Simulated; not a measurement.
# The cost of calculations on C3H11NSi2

C3H11NSi2 (SMILES [SiH3]N[SiH2]C1CC1) has 17 atoms, and is taken here as neutral and with spin multiplicity 1. A run at the r²SCAN-D4/def2-SVP level (147 basis functions) finished in 2.5 s, on 4 threads of an Arm Neoverse V1. Every run below took under ten seconds.

Neighbour distances include: Si–N 1.73 Å, Si–C 1.88 Å, C–C 1.49 to 1.50 Å, Si–H 1.46 to 1.47 Å. Single points, run with an electronic-structure code. Hardware for each run: 4 threads of an Arm Neoverse V1.

| Method | Basis | Energy (hartree) | Wall time | Notes |
| --- | --- | --- | --- | --- |
| r²SCAN-D4 | def2-SVP (147 functions) | −754.21282 | 2.5 s | no search from other starts |
| HF | STO-3G (49 functions) | −743.58584 | 0.18 s |  |

No cost ratio is given, since the runs differ in settings.

The r²SCAN-D4/def2-SVP run was launched with `dft run input.yaml --threads 4 --pin off --max-ram 7830MiB --events-out events.jsonl --progress --plain --runs-dir runs`.

Each time is the wall time of a single run on a shared host, where other jobs can slow it. The times of the program are those of a development build of December 2026. Unless noted, its times include a search for a lower state from other starts. Results belong to these settings; their convergence is not shown here.
